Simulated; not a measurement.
# Timings for Li7Nb8O23F: PBE, HSE06 and more

The system is a supercell of composition Li7Nb8O23F. A run at the HSE06 level (39 atoms, 1×1×1 shifted k mesh) finished in 36 s, on 8 threads of an Arm Neoverse V1, building on an earlier run. Every run below took under a minute.

Cell: 39 atoms, edges of 5.550, 11.101 and 11.101 Å, angles of 55.7°, 11.18 Å³ per atom. Single points with forces, run with an electronic-structure code. Settings: a 1×1×1 shifted k mesh; no spin polarisation. Each run used 8 threads of an Arm Neoverse V1.

| Method | Basis | Gap (eV) | Largest force (eV/Å) | Wall time | Notes |
| --- | --- | --- | --- | --- | --- |
| PBE | PAW (an earlier set), 550 eV | 3.46 | 0.025 | 5.7 s |  |
| r²SCAN | PAW (an earlier set), 500 eV | 3.85 | 0.170 | 7.1 s |  |
| HSE06 | PAW (an earlier set), 420 eV | 4.92 | 0.523 | 36 s | started from an earlier run; also populations and analysis of states |

No ratio to PBE is drawn for r²SCAN or HSE06, since the runs differ in settings.

The HSE06 run was launched with `dft run input.yaml --threads 8 --pin off --max-ram 19783MiB --backend cpu --events-out ev --progress --plain --runs-dir out`.

Times are wall-clock times, each measured once on a shared host, where other jobs can slow it. The program was a development build of December 2026, and later builds may differ in speed. Gaps lie between the cell's highest filled and lowest empty level on the k mesh. The 1×1×1 mesh is coarse, and a denser one would cost more. The results hold for the settings shown, and need not be converged.
